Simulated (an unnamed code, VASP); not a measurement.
# How long does r²SCAN take for PbSn2P4?

The system is a crystal of composition PbSn2P4. A relaxation of cell and atoms at the r²SCAN+rVV10 level (7 atoms, 8×8×8 k mesh) needed 3.1 min in the unnamed code, on 4 threads of an Intel Xeon 6975P-C (Granite Rapids).

Starting cell: 7 atoms, space group Immm, edges of 10.556 Å, angles of 158.2°, 160.4° and 29.5°, 20.99 Å³ per atom. Relaxation of cell and atoms, run with the unnamed code. Settings: plane waves to 500 eV with PAW; an 8×8×8 k mesh; no spin polarisation. r²SCAN+rVV10 took 3.1 min on 4 threads of an Intel Xeon 6975P-C (Granite Rapids). Result: relaxed volume 22.15 Å³/atom, no gap.

The cell is the same as at the start above. Single point with forces, stress and fields on a grid, run with VASP 6.6.1. Settings: plane waves to 500 eV with PAW (P, Pb_d, Sn_d); a 6×6×6 k mesh; no spin polarisation; PBEsol. Result: no gap, pressure 0.0 GPa, largest force 0.011 eV/Å.

The r²SCAN+rVV10 run was launched with `dft run input.yaml --threads 4 --pin off --max-ram 4608MiB --backend cpu --events-out ev --progress --plain --runs-dir out`.

Each time is the wall time of a single run on a shared host, where other jobs can slow it. The unnamed code was a development build of December 2026, and later builds may differ in speed. The results hold for the settings shown, and need not be converged.
